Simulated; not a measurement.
# C6H9B: results and run times by method

C6H9B (SMILES BC1CC(C#C)C1) has 16 atoms, and is taken here as neutral and with spin multiplicity 1. A run at the CCSD(T)/def2-SVP level (143 basis functions) took 65 s, on 2 threads of an Intel Xeon at 2.5 GHz (Skylake/Cascade Lake). Every run below took under five minutes.

Neighbour distances: C–C 1.21 to 1.55 Å, B–C 1.55 Å, C–H 1.07 to 1.12 Å, B–H 1.21 Å. Single points, run with an electronic-structure code. Each run used 2 threads of an Intel Xeon at 2.5 GHz (Skylake/Cascade Lake).
- MP2 (def2-TZVPP, 343 functions; 7 frozen orbitals): 35 s; energy −258.17621 hartree, correlation energy −1.07236 hartree
- CCSD(T) (def2-SVP, 143 functions; 7 frozen orbitals): 65 s; energy −257.81205 hartree, correlation energy −0.98745 hartree

No cost ratio is given, since the runs differ in settings.

Another geometry was used too. Neighbour distances: C–C 1.20 to 1.55 Å, B–C 1.56 Å, C–H 1.05 to 1.10 Å, B–H 1.17 Å. Single point, run with an electronic-structure code. Settings: def2-SVP (143 functions); no search from other starts. r²SCAN-D4 took 4.8 s on 2 threads of an Intel Xeon at 2.5 GHz (Skylake/Cascade Lake). Result: energy −258.41386 hartree, HOMO–LUMO gap 4.50 eV.

The CCSD(T)/def2-SVP run was launched with `dft run input.yaml --threads 2 --pin off --max-ram 5220MiB --events-out events.jsonl --progress --plain --runs-dir runs`.

Each time is the wall time of a single run on a shared host, where other jobs can slow it. The program was a development build of December 2026, and later builds may differ in speed. Unless noted, its times include a search for a lower state from other starts. The results hold for the settings shown, and need not be converged.
